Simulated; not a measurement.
How long does HSE06 take for Mg2Si?

The system is a periodic cell of composition Mg2Si. A run at the HSE06 level (192 atoms, 1×1×1 k mesh) finished in 6.0 min, on one NVIDIA GB300 GPU and 8 threads of an Arm Neoverse V2. Every run below took under ten minutes.

Cell: 192 atoms, space group Fm-3m, edges of 17.889 Å, angles of 60°, 21.08 Å³ per atom. Single points with forces, populations and analysis of states, run with an electronic-structure code. Settings: a 1×1×1 k mesh; no spin polarisation. Each run used one NVIDIA GB300 GPU and 8 threads of an Arm Neoverse V2.

Method  Basis        Gap (eV)  Wall time
r²SCAN  PAW, 500 eV  0.41      28 s
HSE06   PAW, 420 eV  0.56      6.0 min

No ratio is drawn from the two times, since the runs differ in settings.

Each time is the wall time of a single run on a host shared with other jobs, which makes it rough. Other jobs may have used the GPU too. The program was a development build of December 2026, and later builds may differ in speed. Gaps are read on the k mesh, which can miss the band edges. The results hold for the settings shown, and need not be converged.
